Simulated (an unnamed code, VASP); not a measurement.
What r²SCAN cost for BaH6Te

The system is a crystal of composition BaH6Te. A relaxation of cell and atoms at the r²SCAN+rVV10 level (8 atoms, 6×6×4 k mesh) needed 25 min in VASP, with 1 MPI rank on an Intel Xeon Platinum 8259CL (Cascade Lake).

Starting cell: 8 atoms, space group P4/mmm, edges of 3.706, 3.706 and 6.512 Å, angles of 90°, 11.18 Å³ per atom. Relaxation of cell and atoms, computed with VASP 6.6.1. Settings: plane waves to 550 eV with PAW (Ba_sv, H, Te); a 6×6×4 k mesh; no spin polarisation. r²SCAN+rVV10 took 25 min with 1 MPI rank on an Intel Xeon Platinum 8259CL (Cascade Lake). Result: relaxed volume 11.63 Å³/atom, no gap.

The time of r²SCAN+rVV10 includes a first relaxation with PBE, which took 2.9 min.

Starting cell: 8 atoms, space group P4/mmm, edges of 4.041, 4.041 and 7.969 Å, angles of 90°, 16.27 Å³ per atom. Relaxation of cell and atoms, run with the unnamed code. Settings: plane waves to 420 eV with PAW; a 6×6×4 k mesh; no spin polarisation; PBEsol. Result: relaxed volume 11.18 Å³/atom, no gap.

Each step of the r²SCAN+rVV10 run was launched with:
    mpirun -np 1 vasp_std > vasp.out

Each time is the wall time of a single run on a shared host, where other jobs can slow it. Results belong to these settings; their convergence is not shown here.
